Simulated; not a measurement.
# What r²SCAN and CCSD(T) cost for CuBSiNH2

CuBSiNH2 (SMILES [CuH-][Si]1=NB1) has 6 atoms, and is taken here with a charge of −1 and with spin multiplicity 1. A run at the CCSD(T)/def2-SVPD level (114 basis functions) finished in 31 s, on 2 threads of an Intel Xeon at 2.5 GHz (Skylake/Cascade Lake). Every run below took under a minute.

Neighbour distances include: Cu–Si 2.28 Å, Si–N 1.76 Å, B–Si 1.90 Å, B–N 1.38 Å. Single points, run with an electronic-structure code. Hardware for each run: 2 threads of an Intel Xeon at 2.5 GHz (Skylake/Cascade Lake).

| Method | Basis | Energy (hartree) | Correlation energy (hartree) | Wall time | Notes |
| --- | --- | --- | --- | --- | --- |
| MP2 | def2-TZVPPD (223 functions) | −2009.50862 | −1.33078 | 20 s | 12 frozen orbitals |
| CCSD(T) | def2-SVPD (114 functions) | −2008.57106 | −0.80913 | 31 s | 12 frozen orbitals |

No cost ratio is given, since the runs differ in settings.

Another geometry was used too. Neighbour distances include: Cu–Si 2.26 Å, Si–N 1.77 Å, B–Si 1.91 Å, B–N 1.38 Å. Single point, computed with an electronic-structure code. Settings: def2-SVPD (114 functions); no search from other starts. r²SCAN-D4 took 6.0 s on 2 threads of an Intel Xeon at 2.5 GHz (Skylake/Cascade Lake). Result: energy −2010.38541 hartree, HOMO–LUMO gap 1.65 eV.

The CCSD(T)/def2-SVPD run was launched with `dft run input.yaml --threads 2 --pin off --max-ram 4350MiB --events-out events.jsonl --progress --plain --runs-dir runs`.

Times are wall-clock times, each measured once on a shared host, where other jobs can slow it. The times of the program are those of a development build of December 2026. Unless noted, its times include a search for a lower state from other starts. Results belong to these settings; their convergence is not shown here.
